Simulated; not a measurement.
C16H8HfN8O: results and run times by method

C16H8HfN8O has 34 atoms, and is taken here as neutral and with spin multiplicity 3, which need not be its ground state. A run at the PBE0-D4/def2-TZVP level (863 basis functions) finished in 28 s, on one NVIDIA H100 GPU and 2 threads of an AMD EPYC 7R13 (Zen 3).

Neighbour distances include: Hf–O 1.80 Å, Hf–N 2.21 Å, C–N 1.34 to 1.38 Å, C–C 1.37 to 1.46 Å. Single points, computed with an electronic-structure code. Settings: def2-TZVP (863 functions); unrestricted; no search from other starts; density fitting; core potential. Hardware for each run: one NVIDIA H100 GPU and 2 threads of an AMD EPYC 7R13 (Zen 3).

Method   Energy (hartree)  Wall time  Notes
PBE-D4   −1175.11311       25 s       started from an earlier run
PBE0-D4  −1175.07891       28 s

No cost ratio is given, since the runs differ in settings.

The PBE0-D4 run was launched with:
    dft run in.yaml --threads 2 --pin off --events-out ev --progress --plain --max-ram 22528MiB --backend cuda --devices 0, --max-vram 18GiB

Times are wall-clock times, each measured once on a host shared with other jobs, which makes it rough. Other jobs may have used the GPU too. The program was a development build of December 2026, and later builds may differ in speed. The results hold for the settings shown, and need not be converged.
